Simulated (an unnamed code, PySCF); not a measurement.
# What PBE and CCSD(T) cost for C2H7ClOSi

C2H7ClOSi (SMILES CCO[SiH2]Cl) has 12 atoms, and is taken here as neutral and with spin multiplicity 1. A run at the CCSD(T)/def2-TZVPP level (275 basis functions) took 6.1 min in the unnamed code, on 4 threads of an Arm Neoverse N1.

Neighbour distances include: Si–Cl 2.06 Å, Si–O 1.63 Å, C–O 1.42 Å, C–C 1.51 Å. Single points, run with the unnamed code. Hardware for each run: 4 threads of an Arm Neoverse N1.

| Method | Basis | Energy (hartree) | Correlation energy (hartree) | HOMO–LUMO gap (eV) | Dipole (D) | Wall time | Notes |
| --- | --- | --- | --- | --- | --- | --- | --- |
| BLYP-D4 | def2-TZVPP (275 functions) | −905.46655 | – | 6.77 | – | 3.8 s |  |
| revPBE-D4 | def2-TZVPP (275 functions) | −905.34383 | – | 6.78 | – | 3.8 s |  |
| B97M-V | def2-TZVPP (275 functions) | −905.30456 | – | 7.39 | – | 19 s |  |
| r²SCAN-D4 | def2-TZVPP (275 functions) | −905.37631 | – | 7.47 | 1.68 | 9.5 s | also forces |
| BHLYP-D4 | def2-TZVPP (275 functions) | −905.44517 | – | 11.42 | – | 6.5 s |  |
| HSE06-D4 | def2-TZVPP (275 functions) | −905.04779 | – | 8.33 | – | 6.5 s |  |
| PBE0-D4 | def2-TZVPP (275 functions) | −905.07117 | – | 9.11 | – | 6.0 s |  |
| B2PLYP | def2-TZVPP (275 functions) | −905.14319 | – | – | – | 10 s | 13 frozen orbitals |
| MP2 | def2-QZVPP (521 functions) | −904.29004 | −0.96687 | – | – | 43 s | 13 frozen orbitals |
| RPA@PBE | def2-TZVPP (275 functions) | −904.72876 | −1.49667 | – | – | 10 s | 13 frozen orbitals |
| CCSD(T) | def2-TZVPP (275 functions) | −904.28073 | −0.98733 | – | – | 6.1 min | 13 frozen orbitals |

With matching settings and hardware, B2PLYP/def2-TZVPP took about 2.7 times as long as BLYP-D4/def2-TZVPP, RPA@PBE/def2-TZVPP about 2.7 times and CCSD(T)/def2-TZVPP about 97 times. No ratio to BLYP-D4/def2-TZVPP is drawn for r²SCAN-D4/def2-TZVPP or MP2/def2-QZVPP, since the runs differ in settings.

Another geometry was used too. Neighbour distances include: Si–Cl 2.07 Å, Si–O 1.65 Å, C–O 1.41 Å, C–C 1.51 Å. NMR calculations, computed with PySCF 2.14.0 (with in-house routines). Settings: pcSseg-2 (292 functions); density fitting. Each one ran with 1 thread of an Arm Neoverse V2.

| Method | Mean C shielding (ppm) | Mean H shielding (ppm) | HOMO–LUMO gap (eV) |
| --- | --- | --- | --- |
| PBE | 136.8 | 27.88 | 6.42 |
| B3LYP | 137.0 | 28.20 | 8.34 |

The CCSD(T)/def2-TZVPP run was launched with `dft run in.yaml --threads 4 --pin off --events-out ev --progress --plain --max-ram 10444MiB`.

Times are wall-clock times, each measured once on a host shared with other jobs, which makes it rough. The times of the unnamed code are those of a development build of December 2026. Unless noted, its times include a search for a lower state from other starts. The results hold for the settings shown, and need not be converged.
